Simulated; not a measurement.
# Timings for Al49O71: PBEsol and HSE06

The system is a supercell of composition Al49O71 with a charge of −2 per cell. A run at the HSE06 level (120 atoms, 1×1×1 shifted k mesh) needed 42 s, on one NVIDIA GB200 GPU and 8 threads of an Arm Neoverse V2. Every run below took under a minute.

Cell: 120 atoms, edges of 9.548, 9.548 and 13.014 Å, angles of 90°, 90° and 120°, 8.56 Å³ per atom. Single point with forces, populations and analysis of states, run with an electronic-structure code. Settings: plane waves to 420 eV with PAW; a 1×1×1 shifted k mesh; spin-polarised; symmetry off. HSE06 took 42 s on one NVIDIA GB200 GPU and 8 threads of an Arm Neoverse V2. Result: gap 1.64 eV, largest force 0.351 eV/Å, net moment 1.00 μB.

Starting cell: 120 atoms, edges of 9.548, 9.548 and 13.014 Å, angles of 90°, 90° and 120°, 8.56 Å³ per atom. Its atoms' positions may differ from those above. Relaxation of the atoms, run with an electronic-structure code. Further output: populations. Settings: plane waves to 420 eV with PAW; a 1×1×1 shifted k mesh; spin-polarised; symmetry off. PBEsol took 19 s on one NVIDIA GB200 GPU and 8 threads of an Arm Neoverse V2. Result: gap 0.60 eV, net moment 1.00 μB.

The HSE06 run was launched with `dft run in.yaml --threads 8 --pin off --max-ram 118750MiB --runs-dir r --events-out ev --progress --plain --backend cuda --devices 0, --max-vram 170GiB`.

Times are wall-clock times, each measured once on a host shared with other jobs, which makes it rough. Other jobs may have used the GPU too. The program was a development build of December 2026, and later builds may differ in speed. With spin, its times can include a search for a lower state. Gaps lie between the cell's highest filled and lowest empty level on the k mesh. The 1×1×1 mesh is coarse, and a denser one would cost more. The results hold for the settings shown, and need not be converged.
